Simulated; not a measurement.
# The cost of calculations on C9O9Ru3Te2

C9O9Ru3Te2 has 23 atoms, and is taken here with a charge of +1 and with spin multiplicity 2. A run at the B3LYP-D4/def2-TZVP level (778 basis functions) took 14 s, on one NVIDIA H100 GPU and 2 threads of an AMD EPYC 7R13 (Zen 3), building on an earlier run. Every run below took under a minute.

Neighbour distances: Ru–Te 2.71 to 2.75 Å, Ru–Ru 2.90 to 2.91 Å, Ru–C 1.87 to 1.91 Å, C–O 1.16 Å. Single points, computed with an electronic-structure code. Settings: def2-TZVP (778 functions); unrestricted; no search from other starts; density fitting; core potential. Each one ran with one NVIDIA H100 GPU and 2 threads of an AMD EPYC 7R13 (Zen 3).
- PBE-D4 (started from an earlier run): 16 s; energy −1840.56212 hartree
- B3LYP-D4 (started from an earlier run): 14 s; energy −1841.73658 hartree
- PBE0-D4: 26 s; energy −1840.32691 hartree

No ratio to PBE-D4 is drawn for B3LYP-D4 or PBE0-D4, because of different settings or a start from an earlier run.

The B3LYP-D4 run was launched with `dft run in.yaml --threads 2 --pin off --events-out ev --progress --plain --max-ram 32768MiB --backend cuda --devices 0, --max-vram 18GiB`.

Each time is the wall time of a single run on a shared host, where other jobs can slow it. Other jobs may have used the GPU too. The times of the program are those of a development build of December 2026. The results hold for the settings shown, and need not be converged.
